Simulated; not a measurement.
# The cost of calculations on C6H4ClFO

C6H4ClFO (SMILES C=Cc1cc(F)c(Cl)o1) has 13 atoms, and is taken here as neutral and with spin multiplicity 1. A run at the r²SCAN-D4/def2-SVP level (150 basis functions) finished in 2.5 s, on 4 threads of an AMD EPYC 7R43 (Zen 3).

Neighbour distances include: C–Cl 1.70 Å, C–F 1.33 Å, C–O 1.34 to 1.36 Å, C–C 1.33 to 1.44 Å. Single points, computed with an electronic-structure code. Hardware for each run: 4 threads of an AMD EPYC 7R43 (Zen 3).

| Method | Basis | Energy (hartree) | Wall time | Notes |
| --- | --- | --- | --- | --- |
| r²SCAN-D4 | def2-SVP (150 functions) | −865.56662 | 2.5 s | no search from other starts |
| HF | STO-3G (53 functions) | −853.14563 | 0.38 s |  |

No cost ratio is given, since the runs differ in settings.

The r²SCAN-D4/def2-SVP run was launched with `dft run input.yaml --threads 4 --pin off --max-ram 7830MiB --events-out events.jsonl --progress --plain --runs-dir runs`.

Times are wall-clock times, each measured once on a host shared with other jobs, which makes it rough. The program was a development build of December 2026, and later builds may differ in speed. Unless noted, its times include a search for a lower state from other starts. The results hold for the settings shown, and need not be converged.
